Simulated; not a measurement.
# How long does CCSD(T) take for C5H3N3O?

C5H3N3O (SMILES N#Cc1ccn(C=O)n1) has 12 atoms, and is taken here as neutral and with spin multiplicity 1. A run at the CCSD(T)/def2-SVP level (141 basis functions) took 41 s, on 4 threads of an Arm Neoverse V1. Every run below took under a minute.

Neighbour distances include: C–O 1.20 Å, N–N 1.35 Å, C–N 1.16 to 1.41 Å, C–C 1.37 to 1.44 Å. Single points, run with an electronic-structure code. Each one ran with 4 threads of an Arm Neoverse V1.
- MP2 (def2-TZVPP, 321 functions; 9 frozen orbitals): 11 s; energy −430.99749 hartree, correlation energy −1.57916 hartree
- CCSD(T) (def2-SVP, 141 functions; 9 frozen orbitals): 41 s; energy −430.29733 hartree, correlation energy −1.37175 hartree

No cost ratio is given, since the runs differ in settings.

Another geometry was used too. Neighbour distances include: C–O 1.19 Å, N–N 1.34 Å, C–N 1.14 to 1.39 Å, C–C 1.36 to 1.43 Å. Single point, run with an electronic-structure code. Settings: def2-SVP (141 functions); no search from other starts. r²SCAN-D4 took 6.0 s on 2 threads of an Intel Xeon at 2.5 GHz (Skylake/Cascade Lake). Result: energy −431.21837 hartree, HOMO–LUMO gap 4.46 eV.

The CCSD(T)/def2-SVP run was launched with `dft run input.yaml --threads 4 --pin off --max-ram 7830MiB --events-out events.jsonl --progress --plain --runs-dir runs`.

Times are wall-clock times, each measured once on a host shared with other jobs, which makes it rough. The times of the program are those of a development build of December 2026. Unless noted, its times include a search for a lower state from other starts. Results belong to these settings; their convergence is not shown here.
